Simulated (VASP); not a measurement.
Timings for NaLa3: PBE, r²SCAN and more

The system is a crystal of composition NaLa3. A run at the r²SCAN level (4 atoms, 5×5×5 k mesh) finished in 4.6 min in VASP, with 1 MPI rank on an Intel Xeon Platinum 8259CL (Cascade Lake).

Cell: 4 atoms, space group Pm-3m, edges of 5.256 Å, angles of 90°, 36.31 Å³ per atom. Single points, computed with VASP 6.6.1. Settings: no spin polarisation.

Method  Basis                    k mesh  Gap (eV)  Pressure (GPa)  Wall time  Hardware                                               Notes
PBE     PAW (La, Na_pv), 500 eV  5×5×5   none      0.2             63 s       1 MPI rank, Intel Xeon Platinum 8259CL (Cascade Lake)  also fields on a grid
RPBE    PAW (La, Na_pv), 500 eV  5×5×5   none      1.4             64 s       1 MPI rank, Intel Xeon Platinum 8259CL (Cascade Lake)  also fields on a grid
r²SCAN  PAW (La, Na_pv), 550 eV  5×5×5   none      0.4             4.6 min    1 MPI rank, Intel Xeon Platinum 8259CL (Cascade Lake)
r²SCAN  PAW (La, Na_pv), 550 eV  6×6×6   none      0.3             4.5 min    1 MPI rank, Intel Xeon

No ratio to PBE is drawn for r²SCAN (5×5×5 mesh) or r²SCAN (6×6×6 mesh), since the runs differ in hardware or settings. The times of r²SCAN (5×5×5 mesh) and r²SCAN (6×6×6 mesh) include a first step with PBE, which took 64 s and 66 s.

Each step of the r²SCAN (5×5×5 mesh) run was launched with:
    mpirun -np 1 vasp_std > vasp.out

Each time is the wall time of a single run on a shared host, where other jobs can slow it. The results hold for the settings shown, and need not be converged.
